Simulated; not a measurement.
# What revPBE and B3LYP cost for BH3Cl2

BH3Cl2 has 6 atoms, and is taken here as neutral and with spin multiplicity 1. A geometry optimisation at the B3LYP-D4/cc-pVDZ level (65 basis functions) needed 7.7 s, on 1 thread of an AMD EPYC 9R45 (Zen 5). Every run below took under a minute.

Neighbour distances at the start: B–Cl 1.75 to 1.82 Å, B–H 1.19 Å, H–H 0.72 Å. No bond of normal length joins BHCl2 and H2, which come within 2.33 Å. Geometry optimisation, computed with an electronic-structure code. Settings: cc-pVDZ (65 functions). B3LYP-D4 took 7.7 s on 1 thread of an AMD EPYC 9R45 (Zen 5). Result: energy −947.14292 hartree, dipole 0.51 D.

Neighbour distances at the start: B–Cl 1.75 to 1.82 Å, B–H 1.19 Å, H–H 0.71 Å. No bond of normal length joins BHCl2 and H2, which come within 2.32 Å. Geometry optimisation, computed with an electronic-structure code. Settings: def2-mTZVP (72 functions). revPBE-D4 took 23 s on 1 thread of an Arm Neoverse V1. Result: energy −946.95252 hartree, dipole 0.45 D.

The B3LYP-D4/cc-pVDZ run was launched with `dft run input.yaml --threads 1 --pin off --max-ram 2048MiB --backend cpu --events-out ev --progress --plain --runs-dir out`.

Each time is the wall time of a single run on a host shared with other jobs, which makes it rough. The times of the program are those of a development build of December 2026. Unless noted, its times include a search for a lower state from other starts. The results hold for the settings shown, and need not be converged.
